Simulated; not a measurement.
# What PBE and HSE06 cost for CdIn2Te4

The system is a crystal of composition CdIn2Te4. A run at the HSE06 level (7 atoms, 4×4×4 k mesh) needed 4.5 min, on one NVIDIA H100 GPU and 2 threads of an AMD EPYC 7R13 (Zen 3). Every run below took under five minutes.

Cell: 7 atoms, space group I-4, edges of 7.731 Å, angles of 131.4°, 131.4° and 71.1°, 36.31 Å³ per atom. Single points with forces, stress and bands on a path, computed with an electronic-structure code. Settings: no spin polarisation.

| Method | Basis | k mesh | Gap (eV) | Pressure (GPa) | Largest force (eV/Å) | Wall time | Hardware | Notes |
| --- | --- | --- | --- | --- | --- | --- | --- | --- |
| PBE | PAW, 420 eV | 6×6×6 | 0.94 | 1.1 | 0.186 | 63 s | 2 threads, AMD EPYC 7R13 (Zen 3) |  |
| r²SCAN | PAW, 500 eV | 6×6×6 | 1.35 | 0.0 | 0.004 | 75 s | 2 threads, AMD EPYC 7R13 (Zen 3) | also fields on a grid |
| HSE06 | PAW, 420 eV | 4×4×4 | 1.66 | −0.1 | 0.066 | 4.5 min | 1 × NVIDIA H100 + 2 threads, AMD EPYC 7R13 (Zen 3) |  |
| PBE0 | PAW, 420 eV | 4×4×4 | 2.25 | −0.3 | 0.080 | 3.7 min | 1 × NVIDIA H100 + 2 threads, AMD EPYC 7R13 (Zen 3) |  |

No ratio to PBE is drawn for r²SCAN, HSE06 or PBE0, since the runs differ in hardware or settings.

Starting cell: 7 atoms, space group I-4, edges of 7.596 Å, angles of 131.8°, 131.8° and 70.6°, 34.10 Å³ per atom. Relaxations of cell and atoms, computed with an electronic-structure code. Settings: a 6×6×6 k mesh; no spin polarisation. Each run used 2 threads of an Intel Xeon Platinum 8375C (Ice Lake).

| Method | Basis | Relaxed volume (Å³/atom) | Gap (eV) | Wall time |
| --- | --- | --- | --- | --- |
| PBE | PAW (an earlier set), 420 eV | 37.26 | 0.84 | 2.2 min |
| r²SCAN | PAW (an earlier set), 500 eV | 36.38 | 1.35 | 4.5 min |

No cost ratio is given, since the runs differ in settings.

The r²SCAN (relaxation) run was launched with `dft run input.yaml --threads 2 --pin off --max-ram 5632MiB --backend cpu --events-out ev --progress --plain --runs-dir out`.

Each time is the wall time of a single run on a host shared with other jobs, which makes it rough. Other jobs may have used the GPU too. The times of the program are those of a development build of December 2026. Gaps are read on the k mesh, which can miss the band edges. Results belong to these settings; their convergence is not shown here.
